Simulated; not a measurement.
# The cost of calculations on BSiNH7

BSiNH7 (SMILES [BH3-][SiH2]N) has 10 atoms, and is taken here with a charge of −1 and with spin multiplicity 1. A run at the CCSD(T)/def2-SVPD level (120 basis functions) needed 14 s, on 2 threads of an Arm Neoverse N1. Every run below took under a minute.

Neighbour distances include: Si–N 1.80 Å, B–Si 2.00 Å, Si–H 1.52 to 1.53 Å, N–H 1.01 Å. Single points, run with an electronic-structure code. Each run used 2 threads of an Arm Neoverse N1.

| Method | Basis | Energy (hartree) | Correlation energy (hartree) | HOMO–LUMO gap (eV) | Wall time | Notes |
| --- | --- | --- | --- | --- | --- | --- |
| PBE0 | def2-TZVPD (180 functions) | −373.16790 | – | 5.58 | 6.0 s | also forces |
| MP2 | def2-TZVPPD (241 functions) | −372.70722 | −0.50465 | – | 6.9 s | 7 frozen orbitals |
| CCSD(T) | def2-SVPD (120 functions) | −372.50205 | −0.49242 | – | 14 s | 7 frozen orbitals |

No ratio to PBE0/def2-TZVPD is drawn for MP2/def2-TZVPPD or CCSD(T)/def2-SVPD, since the runs differ in settings.

Another geometry was used too. Neighbour distances include: Si–N 1.78 Å, B–Si 1.97 Å, Si–H 1.51 to 1.52 Å, N–H 1.01 Å. Single point, computed with an electronic-structure code. Settings: def2-SVPD (120 functions); no search from other starts. r²SCAN-D4 took 3.3 s on 2 threads of an Arm Neoverse N1. Result: energy −373.12437 hartree.

The CCSD(T)/def2-SVPD run was launched with `dft run input.yaml --threads 2 --pin off --max-ram 4350MiB --events-out events.jsonl --progress --plain --runs-dir runs`.

Times are wall-clock times, each measured once on a host shared with other jobs, which makes it rough. The program was a development build of December 2026, and later builds may differ in speed. Unless noted, its times include a search for a lower state from other starts. The results hold for the settings shown, and need not be converged.
